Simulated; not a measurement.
# Si2N2H5 at 2 levels of theory: results, times and hardware

Si2N2H5 (SMILES N[SiH2]N=[SiH]) has 9 atoms, and is taken here as neutral and with spin multiplicity 2. A run at the r²SCAN-D4/def2-SVP level (89 basis functions) finished in 2.9 s, on 2 threads of an Arm Neoverse V1. Every run below took under ten seconds.

Neighbour distances: Si–N 1.61 to 1.73 Å, Si–H 1.47 Å, N–H 1.01 Å. Single points, run with an electronic-structure code. Settings: unrestricted. Each one ran with 2 threads of an Arm Neoverse V1.

| Method | Basis | Energy (hartree) | Wall time | Notes |
| --- | --- | --- | --- | --- |
| r²SCAN-D4 | def2-SVP (89 functions) | −691.08967 | 2.9 s | no search from other starts |
| HF | STO-3G (33 functions) | −681.51717 | 0.34 s |  |

No cost ratio is given, since the runs differ in settings. ⟨S²⟩ of the unrestricted determinant reaches 1.33, against 0.75 for a pure spin state.

The r²SCAN-D4/def2-SVP run was launched with `dft run input.yaml --threads 2 --pin off --max-ram 4350MiB --events-out events.jsonl --progress --plain --runs-dir runs`.

Each time is the wall time of a single run on a host shared with other jobs, which makes it rough. The times of the program are those of a development build of December 2026. Unless noted, its times include a search for a lower state from other starts. Results belong to these settings; their convergence is not shown here.
